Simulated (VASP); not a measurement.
# What PBEsol and PBE0 cost for In8AsN7

The system is a supercell of composition In8AsN7. A run at the PBE0 level (16 atoms, 2×2×2 shifted k mesh) needed 12 min in VASP, on one NVIDIA H100 GPU and 4 MPI ranks on an AMD EPYC 7R13 (Zen 3).

Cell: 16 atoms, edges of 7.074, 6.126 and 5.714 Å, angles of 90°, 15.48 Å³ per atom. Single points with forces and stress, computed with VASP 6.6.1. Settings: plane waves to 520 eV with PAW (As, In_d, N); a 2×2×2 shifted k mesh; no spin polarisation.

| Method | Gap (eV) | Pressure (GPa) | Largest force (eV/Å) | Wall time | Hardware | Notes |
| --- | --- | --- | --- | --- | --- | --- |
| PBEsol | 2.21 | 22.1 | 10.446 | 1.8 min | 1 MPI rank, AMD EPYC (Zen 5) | also fields on a grid |
| PBE0 | 3.99 | 22.6 | 10.832 | 12 min | 1 × NVIDIA H100 + 4 MPI ranks, AMD EPYC 7R13 (Zen 3) | PRECFOCK = Fast |

No ratio is drawn from the two times, since the runs differ in hardware and settings. From PBEsol to PBE0 the gap goes from 2.21 to 3.99 eV. The forces show that the atoms are well away from equilibrium. The time of PBE0 includes a first step with PBE, which took 1.9 min.

Each step of the PBE0 run was launched with `mpirun -np 4 vasp_std > vasp.out`.

Each time is the wall time of a single run on a host shared with other jobs, which makes it rough. Other jobs may have used the GPU too. Gaps lie between the cell's highest filled and lowest empty level on the k mesh. Results belong to these settings; their convergence is not shown here.
